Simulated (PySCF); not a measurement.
# Timings for C6H11ClSi: BP86 and ωB97X-D

C6H11ClSi (SMILES [SiH3]C1C(Cl)CC12CC2) has 19 atoms, and is taken here as neutral and with spin multiplicity 1. An NMR calculation at the ωB97X-D/pcSseg-1 level (205 basis functions) needed 48 s in PySCF, on 1 thread of an Arm Neoverse V1. Every run below took under a minute.

Neighbour distances include: C–Cl 1.78 Å, Si–C 1.91 Å, C–C 1.49 to 1.53 Å, Si–H 1.46 to 1.47 Å. NMR calculations, computed with PySCF 2.14.0 (with in-house routines). Settings: pcSseg-1 (205 functions); density fitting. Each run used 1 thread of an Arm Neoverse V1.
- BP86 (continuum solvent, dimethylsulfoxide): 27 s; mean C shielding 149.4 ppm, mean H shielding 29.18 ppm, HOMO–LUMO gap 5.87 eV
- ωB97X-D (continuum solvent, tetrahydrofuran; also field gradients): 48 s; mean C shielding 157.3 ppm, mean H shielding 29.42 ppm, HOMO–LUMO gap 11.78 eV

No ratio is drawn from the two times, since the runs differ in settings.

Times are wall-clock times, each measured once on a host shared with other jobs, which makes it rough. Results belong to these settings; their convergence is not shown here.
